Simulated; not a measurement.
CH4F2OSi at 8 levels of theory: results, times and hardware

CH4F2OSi (SMILES FCO[SiH2]F) has 9 atoms, and is taken here as neutral and with spin multiplicity 1. A run at the CCSD(T)/def2-TZVPP level (222 basis functions) finished in 1.7 min, on 4 threads of an Arm Neoverse V1.

Neighbour distances include: Si–F 1.60 Å, Si–O 1.64 Å, C–F 1.37 Å, C–O 1.38 Å. Single points, computed with an electronic-structure code. Each one ran with 4 threads of an Arm Neoverse V1.

Method     Basis                       Energy (hartree)  Correlation energy (hartree)  HOMO–LUMO gap (eV)  Dipole (D)  Wall time  Notes
PBE-D4     def2-TZVPP (222 functions)  −604.69234        –                             7.15                0.99        1.9 s      also forces
r²SCAN-D4  def2-TZVPP (222 functions)  −604.99732        –                             8.01                1.02        3.3 s      also forces
PBE0-D4    def2-TZVPP (222 functions)  −604.72608        –                             9.72                –           2.2 s
ωB97M-V    def2-TZVPP (222 functions)  −605.05456        –                             13.82               1.04        8.0 s      also forces
ωB97X-V    def2-TZVPP (222 functions)  −605.01589        –                             14.28               –           5.5 s
B2PLYP     def2-TZVPP (222 functions)  −604.85911        –                             –                   –           3.6 s      9 frozen orbitals
MP2        def2-QZVPP (418 functions)  −604.26601        −1.10858                      –                   –           14 s       9 frozen orbitals
CCSD(T)    def2-TZVPP (222 functions)  −604.21103        −1.07797                      –                   –           1.7 min    9 frozen orbitals

With matching settings and hardware, r²SCAN-D4/def2-TZVPP took about 1.8 times as long as PBE-D4/def2-TZVPP, and ωB97M-V/def2-TZVPP about 4.3 times. No ratio to PBE-D4/def2-TZVPP is drawn for the other higher levels, since the runs differ in settings.

The CCSD(T)/def2-TZVPP run was launched with:
    dft run in.yaml --threads 4 --pin off --events-out ev --progress --plain --max-ram 10444MiB

Times are wall-clock times, each measured once on a shared host, where other jobs can slow it. The times of the program are those of a development build of December 2026. Unless noted, its times include a search for a lower state from other starts. Results belong to these settings; their convergence is not shown here.
